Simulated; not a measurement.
The cost of calculations on Li2Te

Li2Te has 3 atoms, and is taken here as neutral and with spin multiplicity 3, which need not be its ground state. A run at the CCSD(T)/def2-TZVPP level (88 basis functions) needed 3.0 s, on 4 threads of an Arm Neoverse V2, building on an earlier run.

Neighbour distances: Li–Te 2.67 Å, Li–Li 2.81 Å. Single points, computed with an electronic-structure code. Settings: unrestricted; no search from other starts; core potential; started from an earlier run. Hardware for each run: 4 threads of an Arm Neoverse V2.

Method      Basis                      Energy (hartree)  Correlation energy (hartree)  Wall time  Notes
PBE-D4      def2-TZVP (78 functions)   −283.02970        –                             0.75 s
r²SCAN-D4   def2-TZVP (78 functions)   −283.17962        –                             1.8 s
HF          def2-TZVP (78 functions)   −281.95788        –                             0.40 s
BHLYP-D4    def2-TZVP (78 functions)   −283.03077        –                             1.5 s
HSE06-D4    def2-TZVP (78 functions)   −283.05600        –                             1.0 s
r²SCAN0-D4  def2-TZVP (78 functions)   −283.15427        –                             3.2 s
MP2         def2-TZVP (78 functions)   −282.46282        −0.50492                      0.40 s     4 frozen orbitals
RPA@PBE     def2-TZVP (78 functions)   −282.65737        −0.71650                      1.1 s      4 frozen orbitals
CCSD(T)     def2-TZVPP (88 functions)  −282.46848        −0.50925                      3.0 s      4 frozen orbitals

No ratio to PBE-D4/def2-TZVP is drawn for the higher levels, because of different settings or a start from an earlier run.

The CCSD(T)/def2-TZVPP run was launched with:
    dft run in.yaml --threads 4 --pin off --events-out ev --progress --plain --max-ram 3916MiB

Each time is the wall time of a single run on a host shared with other jobs, which makes it rough. The times of the program are those of a development build of December 2026. The results hold for the settings shown, and need not be converged.
